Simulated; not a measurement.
# What PBE and MP2 cost for Ti3O5

Ti3O5 has 8 atoms, and is taken here as neutral and with spin multiplicity 5, which need not be its ground state. A run at the MP2/def2-TZVP level (290 basis functions) finished in 83 s, on 4 threads of an Arm Neoverse V1, building on an earlier run. Every run below took under five minutes.

Neighbour distances: Ti–Ti 2.59 to 2.71 Å, Ti–O 1.82 to 1.97 Å. Single points, computed with an electronic-structure code. Settings: unrestricted; no search from other starts. Each one ran with 4 threads of an Arm Neoverse V1.

| Method | Basis | Energy (hartree) | Correlation energy (hartree) | Wall time | Notes |
| --- | --- | --- | --- | --- | --- |
| PBE-D4 | def2-TZVP (290 functions) | −2924.00581 | – | 19 s | started from an earlier run |
| r²SCAN-D4 | def2-TZVP (290 functions) | −2924.77170 | – | 1.8 min | started from an earlier run |
| HF | STO-3G (79 functions) | −2889.21447 | – | 3.6 s |  |
| PBE0-D4 | def2-TZVP (290 functions) | −2923.98612 | – | 91 s | started from an earlier run |
| r²SCANh-D4 | def2-TZVP (290 functions) | −2924.69029 | – | 2.7 min | started from an earlier run |
| PBE-QIDH | def2-TZVP (290 functions) | −2923.51275 | – | 2.3 min | 20 frozen orbitals; started from an earlier run |
| MP2 | def2-TZVP (290 functions) | −2922.18984 | −2.18111 | 83 s | 20 frozen orbitals; started from an earlier run |

No ratio to PBE-D4/def2-TZVP is drawn for the higher levels, because of a start from an earlier run.

The MP2/def2-TZVP run was launched with `dft run in.yaml --threads 4 --pin off --events-out ev --progress --plain --max-ram 6963MiB`.

Times are wall-clock times, each measured once on a shared host, where other jobs can slow it. The program was a development build of December 2026, and later builds may differ in speed. Results belong to these settings; their convergence is not shown here.
